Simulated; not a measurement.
# What PBE and r²SCAN cost for LuHg3O3

The system is a crystal of composition LuHg3O3. A run at the r²SCAN level (7 atoms, 6×6×6 k mesh) finished in 19 s, on 1 thread of an AMD EPYC 7R43 (Zen 3). Every run below took under a minute.

Starting cell: 7 atoms, space group Pm-3m, edges of 5.114 Å, angles of 90°, 19.11 Å³ per atom. Relaxation of cell and atoms, run with an electronic-structure code. Settings: plane waves to 420 eV with PAW; a 3×3×3 k mesh; no spin polarisation. PBE took 27 s on 1 thread of an AMD EPYC 7R43 (Zen 3). Result: relaxed volume 17.21 Å³/atom, no gap.

Another cell: 7 atoms, space group Pm-3m, edges of 4.926 Å, angles of 90°, 17.08 Å³ per atom. Single point with forces and stress, computed with an electronic-structure code. Settings: plane waves to 500 eV with PAW; a 6×6×6 k mesh; no spin polarisation. r²SCAN took 19 s on 1 thread of an AMD EPYC 7R43 (Zen 3). Result: no gap, pressure −3.5 GPa.

The r²SCAN run was launched with `dft run input.yaml --threads 1 --pin off --max-ram 2560MiB --backend cpu --events-out ev --progress --plain --runs-dir out`.

Times are wall-clock times, each measured once on a host shared with other jobs, which makes it rough. The times of the program are those of a development build of December 2026. The results hold for the settings shown, and need not be converged.
